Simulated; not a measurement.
# Timings for C4H6F3NSi: r²SCAN, CCSD(T) and more

C4H6F3NSi (SMILES C[SiH](C#N)CC(F)(F)F) has 15 atoms, and is taken here as neutral and with spin multiplicity 1. A run at the CCSD(T)/def2-SVP level (160 basis functions) finished in 3.2 min, on 2 threads of an Intel Xeon at 2.5 GHz (Skylake/Cascade Lake). Every run below took under five minutes.

Neighbour distances include: Si–C 1.86 to 1.90 Å, C–F 1.34 to 1.35 Å, C–N 1.17 Å, C–C 1.50 Å. Single points, computed with an electronic-structure code. Each one ran with 2 threads of an Intel Xeon at 2.5 GHz (Skylake/Cascade Lake).

| Method | Basis | Energy (hartree) | Correlation energy (hartree) | HOMO–LUMO gap (eV) | Dipole (D) | Wall time | Notes |
| --- | --- | --- | --- | --- | --- | --- | --- |
| PBE0 | def2-SVPD (241 functions) | −798.74201 | – | 8.97 | 1.86 | 30 s | also forces |
| MP2 | def2-TZVPP (374 functions) | −798.63500 | −1.70168 | – | – | 56 s | 13 frozen orbitals |
| CCSD(T) | def2-SVP (160 functions) | −797.64366 | −1.42813 | – | – | 3.2 min | 13 frozen orbitals |

No ratio to PBE0/def2-SVPD is drawn for MP2/def2-TZVPP or CCSD(T)/def2-SVP, since the runs differ in settings.

Another geometry was used too. Neighbour distances include: Si–C 1.87 to 1.92 Å, C–F 1.34 to 1.35 Å, C–N 1.14 Å, C–C 1.50 Å. Single point, computed with an electronic-structure code. Settings: def2-SVP (160 functions); no search from other starts. r²SCAN-D4 took 6.9 s on 2 threads of an Intel Xeon at 2.5 GHz (Skylake/Cascade Lake). Result: energy −799.08751 hartree, HOMO–LUMO gap 7.45 eV.

The CCSD(T)/def2-SVP run was launched with `dft run input.yaml --threads 2 --pin off --max-ram 5220MiB --events-out events.jsonl --progress --plain --runs-dir runs`.

Each time is the wall time of a single run on a host shared with other jobs, which makes it rough. The times of the program are those of a development build of December 2026. Unless noted, its times include a search for a lower state from other starts. Results belong to these settings; their convergence is not shown here.
